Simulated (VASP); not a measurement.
# How long does r²SCAN take for VOCl?

The system is a periodic cell of composition VOCl with a charge of +2 per cell. A run at the r²SCAN level (6 atoms, 5×6×3 k mesh) needed 27 min in VASP, with 1 MPI rank on an Intel Xeon.

Cell: 6 atoms, space group P1, edges of 3.829, 3.079 and 7.884 Å, angles of 88.7°, 85.7° and 90.6°, 15.44 Å³ per atom. Single points with forces, stress and populations, computed with VASP 6.6.1. Settings: a 5×6×3 k mesh; spin-polarised. Hardware for each run: 1 MPI rank on an Intel Xeon.
- PBEsol (plane waves to 600 eV with PAW (Cl, O, V_sv)): 7.7 min; no gap, largest force 2.898 eV/Å, net moment 2.00 μB
- r²SCAN (plane waves to 660 eV with PAW (Cl, O, V_sv)): 27 min; no gap, largest force 3.507 eV/Å, net moment 2.00 μB

No ratio is drawn from the two times, since the runs differ in settings. The forces show that the atoms are well away from equilibrium. The time of r²SCAN includes a first step with PBE, which took 9.6 min.

Each step of the r²SCAN run was launched with `mpirun -np 1 vasp_std > vasp.out`.

Each time is the wall time of a single run on a shared host, where other jobs can slow it. The results hold for the settings shown, and need not be converged.
